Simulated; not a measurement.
# CH6AlBSi at 2 levels of theory: results, times and hardware

CH6AlBSi (SMILES [BH]1C[SiH2][AlH]1) has 10 atoms, and is taken here as neutral and with spin multiplicity 1. A geometry optimisation at the B3LYP/STO-3G level (34 basis functions) finished in 15 s, on 1 thread of an Arm Neoverse V1.

Neighbour distances at the start include: Al–Si 2.27 Å, Si–C 1.87 Å, Al–B 2.09 Å, B–C 1.57 Å. Geometry optimisations, run with an electronic-structure code.

| Method | Basis | Energy (hartree) | Dipole (D) | Wall time | Hardware |
| --- | --- | --- | --- | --- | --- |
| PBE-D4 | def2-SVP (94 functions) | −597.82483 | 0.86 | 50 s | 2 threads, Arm Neoverse V2 |
| B3LYP | STO-3G (34 functions) | −591.37983 | 1.58 | 15 s | 1 thread, Arm Neoverse V1 |

No ratio is drawn from the two times, since the runs differ in hardware and settings.

The B3LYP/STO-3G run was launched with `dft run input.yaml --threads 1 --pin off --max-ram 2048MiB --backend cpu --events-out ev --progress --plain --runs-dir out`.

Times are wall-clock times, each measured once on a host shared with other jobs, which makes it rough. The program was a development build of December 2026, and later builds may differ in speed. Unless noted, its times include a search for a lower state from other starts. The results hold for the settings shown, and need not be converged.
